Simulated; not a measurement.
# C2CuNOS at 3 levels of theory: results, times and hardware

C2CuNOS has 6 atoms, and is taken here with a charge of −1 and with spin multiplicity 2. A run at the PBE0-D4/def2-TZVPD level (245 basis functions) took 42 s, on 4 threads of an Arm Neoverse V1. Every run below took under a minute.

Neighbour distances include: Cu–N 1.79 Å, Cu–C 1.78 Å, C–S 1.60 Å, C–O 1.15 Å. Single points, run with an electronic-structure code. Settings: def2-TZVPD (245 functions); unrestricted; no search from other starts. Each run used 4 threads of an Arm Neoverse V1.

| Method | Energy (hartree) | Wall time | Notes |
| --- | --- | --- | --- |
| BLYP-D4 | −2245.18663 | 14 s | started from an earlier run |
| PBE-D4 | −2244.47488 | 22 s | started from an earlier run |
| PBE0-D4 | −2244.47666 | 42 s |  |

No ratio to PBE-D4 is drawn for PBE0-D4, since the runs differ in settings. The highest filled level lies above zero in at least one run, where the extra charge is then held only by the finite basis.

The PBE0-D4 run was launched with `dft run in.yaml --threads 4 --pin off --events-out ev --progress --plain --max-ram 4787MiB`.

Times are wall-clock times, each measured once on a host shared with other jobs, which makes it rough. The times of the program are those of a development build of December 2026. Results belong to these settings; their convergence is not shown here.
